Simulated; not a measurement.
# Timings for InSi2H4F: HF and r²SCAN

InSi2H4F (SMILES F[Si-]([SiH3])[InH+]) has 8 atoms, and is taken here as neutral and with spin multiplicity 1. A run at the r²SCAN-D4/def2-SVP level (96 basis functions) needed 4.8 s, on 1 thread of an Intel Xeon at 2.5 GHz (Skylake/Cascade Lake).

Neighbour distances include: In–Si 2.81 Å, Si–Si 2.36 Å, Si–F 1.69 Å, In–H 2.09 Å. Single points, computed with an electronic-structure code. Hardware for each run: 1 thread of an Intel Xeon at 2.5 GHz (Skylake/Cascade Lake).
- r²SCAN-D4 (def2-SVP, 96 functions; no search from other starts; core potential): 4.8 s; energy −871.05211 hartree, HOMO–LUMO gap 2.28 eV
- HF (STO-3G, 54 functions): 2.1 s; energy −6354.33338 hartree

No cost ratio is given, since the runs differ in settings.

The r²SCAN-D4/def2-SVP run was launched with `dft run input.yaml --threads 1 --pin off --max-ram 2610MiB --events-out events.jsonl --progress --plain --runs-dir runs`.

Times are wall-clock times, each measured once on a host shared with other jobs, which makes it rough. The times of the program are those of a development build of December 2026. Unless noted, its times include a search for a lower state from other starts. The results hold for the settings shown, and need not be converged.
